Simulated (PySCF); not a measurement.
# The cost of calculations on C8H18O4

C8H18O4 (SMILES COCCOCCOCCOC) has 30 atoms, and is taken here as neutral and with spin multiplicity 1. An NMR calculation at the CAM-B3LYP/cc-pVDZ level (258 basis functions) needed 95 s in PySCF, on 1 thread of an Arm Neoverse V1.

Neighbour distances: C–O 1.40 to 1.41 Å, C–C 1.53 Å, C–H 1.09 to 1.10 Å. NMR calculations, run with PySCF 2.14.0 (with in-house routines). Settings: density fitting. Each run used 1 thread of an Arm Neoverse V1.

| Method | Basis | Mean C shielding (ppm) | Mean H shielding (ppm) | HOMO–LUMO gap (eV) | Wall time |
| --- | --- | --- | --- | --- | --- |
| CAM-B3LYP | cc-pVDZ (258 functions) | 129.8 | 28.19 | 10.97 | 95 s |
| mPW1PW91 | 6-31G* (204 functions) | 129.3 | 28.76 | 9.16 | 43 s |

No ratio is drawn from the two times, since the runs differ in settings.

Each time is the wall time of a single run on a shared host, where other jobs can slow it. Results belong to these settings; their convergence is not shown here.
